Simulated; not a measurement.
# What r²SCAN and CCSD(T) cost for C4H6N2S

C4H6N2S (SMILES Cc1nsc(C)n1) has 13 atoms, and is taken here as neutral and with spin multiplicity 1. A run at the CCSD(T)/def2-SVP level (132 basis functions) needed 19 s, on 4 threads of an Arm Neoverse V1. Every run below took under a minute.

Neighbour distances include: N–S 1.67 Å, C–S 1.74 Å, C–N 1.31 to 1.37 Å, C–C 1.49 Å. Single points, computed with an electronic-structure code. Each run used 4 threads of an Arm Neoverse V1.
- MP2 (def2-TZVPP, 312 functions; 11 frozen orbitals): 6.9 s; energy −662.73298 hartree, correlation energy −1.22992 hartree
- CCSD(T) (def2-SVP, 132 functions; 11 frozen orbitals): 19 s; energy −662.14505 hartree, correlation energy −1.08683 hartree

No ratio is drawn from the two times, since the runs differ in settings.

Another geometry was used too. Neighbour distances include: N–S 1.63 Å, C–S 1.75 Å, C–N 1.29 to 1.35 Å, C–C 1.48 Å. Single point, run with an electronic-structure code. Settings: def2-SVP (132 functions); no search from other starts. r²SCAN-D4 took 1.9 s on 4 threads of an Arm Neoverse V1. Result: energy −663.23769 hartree.

The CCSD(T)/def2-SVP run was launched with `dft run input.yaml --threads 4 --pin off --max-ram 7830MiB --events-out events.jsonl --progress --plain --runs-dir runs`.

Each time is the wall time of a single run on a shared host, where other jobs can slow it. The times of the program are those of a development build of December 2026. Unless noted, its times include a search for a lower state from other starts. Results belong to these settings; their convergence is not shown here.
